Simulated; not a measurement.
# Timings for InSi2H4OF: HF and r²SCAN

InSi2H4OF has 9 atoms, and is taken here as neutral and with spin multiplicity 1. A run at the r²SCAN-D4/def2-SVP level (110 basis functions) took 2.5 s, on 2 threads of an Arm Neoverse V2. Every run below took under ten seconds.

Neighbour distances include: In–O 2.20 Å, Si–Si 2.33 Å, Si–F 1.77 Å, Si–O 1.57 Å. No bond of normal length joins InSi2H2OF, H and H, which come within 0.80 Å. Single points, computed with an electronic-structure code. Each run used 2 threads of an Arm Neoverse V2.
- r²SCAN-D4 (def2-SVP, 110 functions; no search from other starts; core potential): 2.5 s; energy −946.23817 hartree, HOMO–LUMO gap 1.83 eV
- HF (STO-3G, 59 functions): 0.68 s; energy −6428.19978 hartree

No ratio is drawn from the two times, since the runs differ in settings.

The r²SCAN-D4/def2-SVP run was launched with `dft run input.yaml --threads 2 --pin off --max-ram 4350MiB --events-out events.jsonl --progress --plain --runs-dir runs`.

Each time is the wall time of a single run on a shared host, where other jobs can slow it. The times of the program are those of a development build of December 2026. Unless noted, its times include a search for a lower state from other starts. The results hold for the settings shown, and need not be converged.
